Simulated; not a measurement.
# Timings for CH8GeSSi: r²SCAN, CCSD(T) and more

CH8GeSSi (SMILES C[SiH](S)[GeH3]) has 12 atoms, and is taken here as neutral and with spin multiplicity 1. A run at the CCSD(T)/def2-SVP level (122 basis functions) finished in 15 s, on 2 threads of an Intel Xeon Platinum 8259CL (Cascade Lake). Every run below took under a minute.

Neighbour distances include: Ge–Si 2.40 Å, Si–S 2.18 Å, Si–C 1.89 Å, Ge–H 1.54 to 1.55 Å. Single points, computed with an electronic-structure code. Each run used 2 threads of an Intel Xeon Platinum 8259CL (Cascade Lake).

| Method | Basis | Energy (hartree) | Correlation energy (hartree) | Wall time | Notes |
| --- | --- | --- | --- | --- | --- |
| MP2 | def2-TZVPP (275 functions) | −2805.18295 | −0.74846 | 11 s | 20 frozen orbitals |
| CCSD(T) | def2-SVP (122 functions) | −2804.57528 | −0.69202 | 15 s | 20 frozen orbitals |

No cost ratio is given, since the runs differ in settings.

Another geometry was used too. Neighbour distances include: Ge–Si 2.35 Å, Si–S 2.16 Å, Si–C 1.90 Å, Ge–H 1.50 Å. Single point, computed with an electronic-structure code. Settings: def2-SVP (122 functions); no search from other starts. r²SCAN-D4 took 2.5 s on 2 threads of an Intel Xeon Platinum 8259CL (Cascade Lake). Result: energy −2807.04808 hartree, HOMO–LUMO gap 5.79 eV.

The CCSD(T)/def2-SVP run was launched with `dft run input.yaml --threads 2 --pin off --max-ram 5220MiB --events-out events.jsonl --progress --plain --runs-dir runs`.

Each time is the wall time of a single run on a shared host, where other jobs can slow it. The times of the program are those of a development build of December 2026. Unless noted, its times include a search for a lower state from other starts. The results hold for the settings shown, and need not be converged.
